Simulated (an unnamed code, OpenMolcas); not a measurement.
BeH2 at 13 levels of theory: results, times and hardware

BeH2 (SMILES [BeH2]) has 3 atoms, and is taken here as neutral and with spin multiplicity 3, which need not be its ground state. A run at the full CI/cc-pVDZ level (24 basis functions) took 9.6 s in the unnamed code, on 1 thread of an Arm Neoverse V1.

Neighbour distances: Be–H 1.28 Å. Single points, computed with the unnamed code. Settings: cc-pVDZ (24 functions); unrestricted. Each run used 1 thread of an Arm Neoverse V1.

Method   Energy (hartree)  Correlation energy (hartree)  Wall time  Notes
PBE      −15.64856         –                             9.0 s
SVWN5    −15.44414         –                             3.3 s
r²SCAN   −15.67415         –                             29 s
HF       −15.54476         –                             0.37 s
B3LYP    −15.69586         –                             10 s
HSE06    −15.64906         –                             13 s
PBE0     −15.65072         –                             4.2 s
B2PLYP   −15.65107         –                             12 s       no frozen orbitals
MP2      −15.58040         −0.03564                      0.36 s     no frozen orbitals
RPA@PBE  −15.68210         −0.15311                      14 s       no frozen orbitals
BCCD(T)  −15.60472         −0.05996                      0.87 s     no frozen orbitals
full CI  −15.60525         –                             9.6 s      no frozen orbitals

No ratio to PBE is drawn for the higher levels, because of different settings or searches for a lower state. MP2 gives 59 % of the correlation energy of BCCD(T).

The geometry is the same as above. Single points, computed with OpenMolcas 26.06. Settings: 6-31G* (18 functions). Each one ran with 1 thread of an Arm Neoverse V1.

Method   Energy (hartree)  Dipole (D)  Notes
PBE      −15.64419         0.01        unrestricted
r²SCAN   −15.66838         0.01        unrestricted
HF       −15.53509         3.76        unrestricted
PBE0     −15.64576         0.01        unrestricted
CCSD(T)  −15.58595         –           restricted open-shell

The full CI/cc-pVDZ run was launched with:
    dft run run.yaml --threads 1 --pin off --max-ram 2610MiB --events-out events.jsonl --progress --plain --runs-dir runs

Each time is the wall time of a single run on a host shared with other jobs, which makes it rough. The times of the unnamed code are those of a development build of December 2026. Unless noted, its times include a search for a lower state from other starts. The results hold for the settings shown, and need not be converged.
